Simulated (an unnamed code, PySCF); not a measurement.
CH3O3S at 11 levels of theory: results, times and hardware

CH3O3S has 8 atoms, and is taken here with a charge of −1 and with spin multiplicity 1. A run at the CCSD(T)/def2-TZVPD level (230 basis functions) finished in 11 min in PySCF, on 2 threads of an Intel Xeon 6975P-C (Granite Rapids).

Neighbour distances: S–O 1.46 Å, C–S 1.79 Å, C–H 1.09 Å. Single points, computed with PySCF 2.14.0. Settings: density fitting. Each run used 2 threads of an Intel Xeon 6975P-C (Granite Rapids).

Method     Basis                        Energy (hartree)  Correlation energy (hartree)  HOMO–LUMO gap (eV)  Wall time  Notes
PBE-D4     def2-TZVPPD (259 functions)  −663.54826        –                             3.81                13 s
SVWN5      def2-TZVPPD (259 functions)  −660.69054        –                             4.05                9.0 s
r²SCAN-D4  def2-TZVPPD (259 functions)  −663.83900        –                             4.78                22 s
B3LYP-D4   def2-TZVPPD (259 functions)  −664.01367        –                             5.39                11 s
PBE0-D4    def2-TZVPPD (259 functions)  −663.57171        –                             5.87                9.0 s
ωB97M-V    def2-TZVPPD (259 functions)  −663.88785        –                             8.76                45 s
PBE-QIDH   def2-TZVPPD (259 functions)  −663.44803        –                             –                   9.6 s      9 frozen orbitals
MP2        def2-TZVPPD (259 functions)  −662.99686        −1.09196                      –                   2.3 s      9 frozen orbitals
CCSD(T)    def2-TZVPD (230 functions)   −663.04153        −1.13775                      –                   11 min     9 frozen orbitals

With matching settings and hardware, r²SCAN-D4/def2-TZVPPD took about 1.7 times as long as PBE-D4/def2-TZVPPD, ωB97M-V/def2-TZVPPD about 3.5 times and PBE-QIDH/def2-TZVPPD about 0.75 times. A ratio under one can come from fewer iterations or a quieter host. No ratio to PBE-D4/def2-TZVPPD is drawn for MP2/def2-TZVPPD or CCSD(T)/def2-TZVPD, because of different settings or a very short run.

Neighbour distances at the start: S–O 1.46 Å, C–S 1.77 Å, C–H 1.09 Å. Geometry optimisations, run with the unnamed code. Settings: def2-TZVPP (208 functions).

Method       Energy (hartree)  Hardware
PBE-D3(BJ)   −663.54052        4 threads, Intel Xeon 6975P-C (Granite Rapids)
PBE0-D3(BJ)  −663.56475        4 threads, Intel Xeon Platinum 8259CL (Cascade Lake)

The CCSD(T)/def2-TZVPD run was launched with:
    python input.py

Each time is the wall time of a single run on a shared host, where other jobs can slow it. The unnamed code was a development build of December 2026. The results hold for the settings shown, and need not be converged.
